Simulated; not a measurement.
# How long does B2GP-PLYP take for C5H2BClF6O3?

C5H2BClF6O3 (SMILES O[B-]1(Cl)OC(C(F)(F)F)=CC(C(F)(F)F)=[O+]1) has 18 atoms, and is taken here as neutral and with spin multiplicity 3, which need not be its ground state. A run at the B2GP-PLYP/cc-pVTZ level (512 basis functions) needed 4.4 s, on one NVIDIA H100 GPU and 10 threads of an AMD EPYC 7R13 (Zen 3). Every run below took under ten seconds.

Neighbour distances include: B–Cl 1.84 Å, C–F 1.33 Å, C–O 1.26 Å, B–O 1.37 to 1.53 Å. Single point with forces, run with an electronic-structure code. Settings: STO-3G (86 functions); restricted open-shell. BHLYP-D4 took 3.4 s on 10 threads of an AMD EPYC 7R13 (Zen 3). Result: energy −1481.72829 hartree, dipole 2.41 D.

Another geometry was used too. Neighbour distances include: B–Cl 1.82 Å, C–F 1.26 to 1.41 Å, C–O 1.22 to 1.26 Å, B–O 1.44 to 1.56 Å. The geometry need not be a minimum. Single point, run with an electronic-structure code. Settings: cc-pVTZ (512 functions); unrestricted; density fitting. B2GP-PLYP (20 frozen orbitals) took 4.4 s on one NVIDIA H100 GPU and 10 threads of an AMD EPYC 7R13 (Zen 3). Result: energy −1500.96261 hartree.

The B2GP-PLYP/cc-pVTZ run was launched with `dft run in.yaml --threads 10 --pin off --events-out ev --progress --plain --max-ram 110592MiB --backend cuda --devices 0, --max-vram 75GiB`.

Times are wall-clock times, each measured once on a host shared with other jobs, which makes it rough. The times of the program are those of a development build of December 2026. Unless noted, its times include a search for a lower state from other starts. The results hold for the settings shown, and need not be converged.
